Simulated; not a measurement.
# How long does r²SCAN take for LiFe2?

The system is a crystal of composition LiFe2. A relaxation of cell and atoms at the r²SCAN level (6 atoms, 4×4×4 k mesh) took 94 s, on 1 thread of an Arm Neoverse V2.

Starting cell: 6 atoms, space group Fd-3m, edges of 4.590 Å, angles of 60°, 11.40 Å³ per atom. Relaxations of cell and atoms, run with an electronic-structure code. Further output: populations. Settings: a 4×4×4 k mesh; spin-polarised.

| Method | Basis | Relaxed volume (Å³/atom) | Gap (eV) | Net moment (μB) | Wall time | Hardware |
| --- | --- | --- | --- | --- | --- | --- |
| PBE | PAW, 420 eV | 13.13 | none | 8.97 | 29 s | 1 thread, Intel Xeon Platinum 8259CL (Cascade Lake) |
| r²SCAN | PAW, 500 eV | 14.16 | none | 11.46 | 94 s | 1 thread, Arm Neoverse V2 |

No cost ratio is given, since the runs differ in hardware and settings.

The r²SCAN run was launched with `dft run input.yaml --threads 1 --pin off --max-ram 2560MiB --backend cpu --events-out ev --progress --plain --runs-dir out`.

Each time is the wall time of a single run on a shared host, where other jobs can slow it. The times of the program are those of a development build of December 2026. Some runs may not have reached the lowest state. The results hold for the settings shown, and need not be converged.
